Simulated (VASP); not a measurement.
# What PBEsol and HSE06 cost for KMgF3

The system is a periodic cell of composition KMgF3. A run at the HSE06 level (40 atoms, 1×1×1 k mesh) finished in 7.5 min in VASP, with 1 MPI rank on an Intel Xeon.

Cell: 40 atoms, space group Pm-3m, edges of 7.984 Å, angles of 90°, 12.72 Å³ per atom. Single points with forces and stress, run with VASP 6.6.1. Settings: no spin polarisation.

| Method | Basis | k mesh | Gap (eV) | Pressure (GPa) | Wall time | Hardware | Notes |
| --- | --- | --- | --- | --- | --- | --- | --- |
| PBEsol | PAW (F, K_sv, Mg), 700 eV | 1×1×1 shifted | 7.97 | −0.5 | 5.8 min | 1 MPI rank, Intel Xeon (Emerald Rapids) | symmetry off |
| HSE06 | PAW (F, K_sv, Mg), 520 eV | 1×1×1 | 9.52 | 0.4 | 7.5 min | 1 MPI rank, Intel Xeon | PRECFOCK = Fast; also fields on a grid |

No ratio is drawn from the two times, since the runs differ in hardware and settings. The time of HSE06 includes a first step with PBE, which took 1.8 min.

Each step of the HSE06 run was launched with `mpirun -np 1 vasp_gam > vasp.out`.

Each time is the wall time of a single run on a host shared with other jobs, which makes it rough. Gaps are read on the k mesh, which can miss the band edges. The 1×1×1 mesh is coarse, and a denser one would cost more. Results belong to these settings; their convergence is not shown here.
